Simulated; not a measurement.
HfCoGa4 at 2 levels of theory: results, times and hardware

The system is a crystal of composition HfCoGa4. A relaxation of cell and atoms at the r²SCAN level (6 atoms, 10×10×6 k mesh) took 13 min, on 1 thread of an Intel Xeon Platinum 8488C (Sapphire Rapids).

Starting cell: 6 atoms, space group P4/mmm, edges of 4.096, 4.096 and 6.407 Å, angles of 90°, 17.92 Å³ per atom. Relaxations of cell and atoms, run with an electronic-structure code. Settings: a 10×10×6 k mesh.

Method  Basis        Relaxed volume (Å³/atom)  Gap (eV)  Wall time  Hardware                                               Notes
PBE     PAW, 420 eV  18.02                     none      3.7 min    1 thread, Arm Neoverse V1                              no spin polarisation
r²SCAN  PAW, 500 eV  17.45                     none      13 min     1 thread, Intel Xeon Platinum 8488C (Sapphire Rapids)  spin-polarised; also populations and fields on a grid

No cost ratio is given, since the runs differ in hardware and settings.

The r²SCAN run was launched with:
    dft run input.yaml --threads 1 --pin off --max-ram 2560MiB --backend cpu --events-out ev --progress --plain --runs-dir out

Each time is the wall time of a single run on a shared host, where other jobs can slow it. The times of the program are those of a development build of December 2026. With spin, its times can include a search for a lower state. Some runs may not have reached the lowest state. The results hold for the settings shown, and need not be converged.
